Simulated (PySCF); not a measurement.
# C6H14O: results and run times by method

C6H14O (SMILES COCCC(C)C) has 21 atoms, and is taken here as neutral and with spin multiplicity 1. An NMR calculation at the PBE0/pcSseg-1 level (189 basis functions) took 15 s in PySCF, on 1 thread of an AMD EPYC 9R45 (Zen 5). Every run below took under a minute.

Neighbour distances: C–O 1.39 to 1.40 Å, C–C 1.51 to 1.53 Å, C–H 1.10 to 1.11 Å. NMR calculations, run with PySCF 2.14.0 (with in-house routines). Settings: pcSseg-1 (189 functions); density fitting. Hardware for each run: 1 thread of an AMD EPYC 9R45 (Zen 5).

| Method | Mean C shielding (ppm) | Mean H shielding (ppm) | HOMO–LUMO gap (eV) | Wall time | Notes |
| --- | --- | --- | --- | --- | --- |
| PBE0 | 144.5 | 29.44 | 8.79 | 15 s | continuum solvent, cyclohexane |
| WP04 | 131.5 | 29.77 | 8.48 | 16 s | continuum solvent, chloroform |
| ωB97X-D | 144.9 | 29.54 | 12.57 | 21 s | continuum solvent, chloroform |

No ratio to PBE0 is drawn for WP04 or ωB97X-D, since the runs differ in settings.

Each time is the wall time of a single run on a shared host, where other jobs can slow it. The results hold for the settings shown, and need not be converged.
